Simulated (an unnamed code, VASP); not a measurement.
Mo2Se4 at 6 levels of theory: results, times and hardware

The system is a slab of composition Mo2Se4. A run at the HSE06 level (6 atoms, 6×6×1 k mesh) needed 3.9 min in the unnamed code, on 4 threads of an Arm Neoverse V1.

Cell: 6 atoms, edges of 3.306, 3.306 and 44.295 Å, angles of 90°, 90° and 120°. Single points with forces, stress and bands on a path, run with the unnamed code. Settings: no spin polarisation.

Method  Basis        k mesh   Gap (eV)  Largest force (eV/Å)  Wall time  Hardware                                            Notes
PBE     PAW, 420 eV  12×12×1  1.27      0.292                 13 s       4 threads, Arm Neoverse V1
r²SCAN  PAW, 500 eV  12×12×1  1.35      0.037                 25 s       4 threads, Arm Neoverse V1                          also fields on a grid
HF      PAW, 420 eV  6×6×1    5.32      0.780                 5.4 min    4 threads, Arm Neoverse V1
HSE06   PAW, 420 eV  6×6×1    1.75      0.350                 3.9 min    4 threads, Arm Neoverse V1
HSE06   PAW, 420 eV  6×6×1    1.75      0.350                 1.9 min    1 × NVIDIA H100 + 2 threads, AMD EPYC 7R13 (Zen 3)  also fields on a grid
PBE0    PAW, 420 eV  6×6×1    2.42      0.339                 3.8 min    4 threads, Arm Neoverse V1                          also fields on a grid

No ratio to PBE is drawn for the higher levels, since the runs differ in hardware or settings.

Another structure of this composition, at the start: 6 atoms, edges of 3.282, 3.282 and 39.390 Å, angles of 90°, 90° and 60°. Relaxations of the atoms and part of the cell, computed with the unnamed code. Settings: a 12×12×1 k mesh; no spin polarisation. Each run used 4 threads of an Arm Neoverse V2.

Method         Basis                         Gap (eV)  Wall time
PBE            PAW (an earlier set), 420 eV  1.45      2.5 min
r²SCAN-D3(BJ)  PAW (an earlier set), 500 eV  1.28      2.9 min

No cost ratio is given, since the runs differ in settings.

Another structure of this composition: 6 atoms, edges of 3.303, 3.303 and 44.295 Å, angles of 90°, 90° and 120°. Single points with forces and stress, computed with VASP 6.6.1. Settings: a 6×6×1 k mesh; no spin polarisation.

Method  Basis                    Gap (eV)  Largest force (eV/Å)  Hardware                      Notes
PBE     PAW (Mo_sv, Se), 400 eV  1.48      0.329                 1 MPI rank, AMD EPYC (Zen 5)  also fields on a grid
r²SCAN  PAW (Mo_sv, Se), 440 eV  1.56      0.063                 1 MPI rank, AMD EPYC (Zen 5)
HSE06   PAW (Mo_sv, Se), 400 eV  1.92      0.341                 1 MPI rank, Intel Xeon        also fields on a grid

The gap is 0.44 eV wider with HSE06 than with PBE.

The HSE06 (unnamed code, CPU) run was launched with:
    dft run input.yaml --threads 4 --pin off --max-ram 5529MiB --backend cpu --events-out ev --progress --plain --runs-dir out

Times are wall-clock times, each measured once on a shared host, where other jobs can slow it. Other jobs may have used the GPU too. The unnamed code was a development build of December 2026, and later builds may differ in speed. Gaps lie between the cell's highest filled and lowest empty level on the k mesh. Results belong to these settings; their convergence is not shown here.
